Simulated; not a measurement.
C4Ge at 8 levels of theory: results, times and hardware

C4Ge has 5 atoms, and is taken here with a charge of +1 and with spin multiplicity 2. A run at the CCSD(T)/def2-TZVPP level (172 basis functions) needed 41 s, on 4 threads of an Intel Xeon 6975P-C (Granite Rapids), building on an earlier run.

Neighbour distances: Ge–C 1.70 to 1.79 Å, C–C 1.23 to 1.30 Å. Single points, run with an electronic-structure code. Settings: unrestricted; no search from other starts. Each one ran with 4 threads of an Intel Xeon 6975P-C (Granite Rapids).

Method      Basis                       Energy (hartree)  Correlation energy (hartree)  Wall time  Notes
PBE-D4      def2-TZVP (172 functions)   −2228.27835       –                             1.3 s      started from an earlier run; also forces
r²SCAN-D4   def2-TZVP (172 functions)   −2228.66941       –                             2.5 s      started from an earlier run
HF          STO-3G (38 functions)       −2200.80833       –                             0.35 s
PBE0-D4     def2-TZVP (172 functions)   −2228.31052       –                             1.9 s      started from an earlier run
r²SCAN0-D4  def2-TZVP (172 functions)   −2228.61603       –                             6.5 s      started from an earlier run
r²SCANh-D4  def2-TZVP (172 functions)   −2228.64687       –                             3.2 s      started from an earlier run
MP2         def2-TZVP (172 functions)   −2226.93823       −0.69245                      2.2 s      13 frozen orbitals; started from an earlier run
CCSD(T)     def2-TZVPP (172 functions)  −2227.03196       −0.78619                      41 s       13 frozen orbitals; started from an earlier run

No ratio to PBE-D4/def2-TZVP is drawn for the higher levels, since the runs differ in settings. ⟨S²⟩ of the unrestricted determinant reaches 2.10, against 0.75 for a pure spin state. The T1 diagnostic reaches 0.055, so coupled cluster is less dependable here than usual.

The CCSD(T)/def2-TZVPP run was launched with:
    dft run in.yaml --threads 4 --pin off --events-out ev --progress --plain --max-ram 4787MiB

Each time is the wall time of a single run on a host shared with other jobs, which makes it rough. The times of the program are those of a development build of December 2026. The results hold for the settings shown, and need not be converged.
